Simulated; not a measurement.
Timings for C6H7BO: r²SCAN, CCSD(T) and more

C6H7BO (SMILES Bc1occc1C=C) has 15 atoms, and is taken here as neutral and with spin multiplicity 1. A run at the CCSD(T)/def2-SVP level (147 basis functions) took 99 s, on 2 threads of an Intel Xeon at 2.5 GHz (Skylake/Cascade Lake). Every run below took under five minutes.

Neighbour distances include: C–O 1.33 to 1.39 Å, C–C 1.34 to 1.46 Å, B–C 1.51 Å, C–H 1.09 Å. Single points, computed with an electronic-structure code. Each run used 2 threads of an Intel Xeon at 2.5 GHz (Skylake/Cascade Lake).

Method   Basis                       Energy (hartree)  Correlation energy (hartree)  Wall time  Notes
MP2      def2-TZVPP (346 functions)  −332.17709        −1.27883                      44 s       8 frozen orbitals
CCSD(T)  def2-SVP (147 functions)    −331.67381        −1.14595                      99 s       8 frozen orbitals

No cost ratio is given, since the runs differ in settings.

Another geometry was used too. Neighbour distances include: C–O 1.33 to 1.37 Å, C–C 1.33 to 1.45 Å, B–C 1.52 Å, C–H 1.07 to 1.08 Å. Single point, run with an electronic-structure code. Settings: def2-SVP (147 functions); no search from other starts. r²SCAN-D4 took 6.3 s on 2 threads of an Intel Xeon at 2.5 GHz (Skylake/Cascade Lake). Result: energy −332.42691 hartree, HOMO–LUMO gap 3.46 eV.

The CCSD(T)/def2-SVP run was launched with:
    dft run input.yaml --threads 2 --pin off --max-ram 5220MiB --events-out events.jsonl --progress --plain --runs-dir runs

Times are wall-clock times, each measured once on a host shared with other jobs, which makes it rough. The program was a development build of December 2026, and later builds may differ in speed. Unless noted, its times include a search for a lower state from other starts. The results hold for the settings shown, and need not be converged.
